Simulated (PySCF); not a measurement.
# What ωB97X and PBE0 cost for C3H15NO2Si3

C3H15NO2Si3 (SMILES CC[SiH2]O[Si](O)([SiH3])NC) has 24 atoms, and is taken here as neutral and with spin multiplicity 1. An NMR calculation at the PBE0/6-31G* level (168 basis functions) finished in 36 s in PySCF, on 1 thread of an Intel Xeon Platinum 8488C (Sapphire Rapids).

Neighbour distances include: Si–Si 2.29 Å, Si–O 1.62 to 1.64 Å, Si–N 1.73 Å, Si–C 1.90 Å. NMR calculation, computed with PySCF 2.14.0 (with in-house routines). Settings: 6-31G* (168 functions); density fitting. PBE0 took 36 s on 1 thread of an Intel Xeon Platinum 8488C (Sapphire Rapids). Result: mean C shielding 180.9 ppm, mean H shielding 29.97 ppm, HOMO–LUMO gap 7.15 eV.

The geometry is the same as above. Single point, run with PySCF 2.14.0 (with in-house routines). Settings: 6-31G* (168 functions); density fitting. ωB97X took 23 s on 1 thread of an Intel Xeon Platinum 8488C (Sapphire Rapids). Result: energy −1197.01317 hartree, HOMO–LUMO gap 11.51 eV, dipole 1.64 D.

Times are wall-clock times, each measured once on a shared host, where other jobs can slow it. The results hold for the settings shown, and need not be converged.
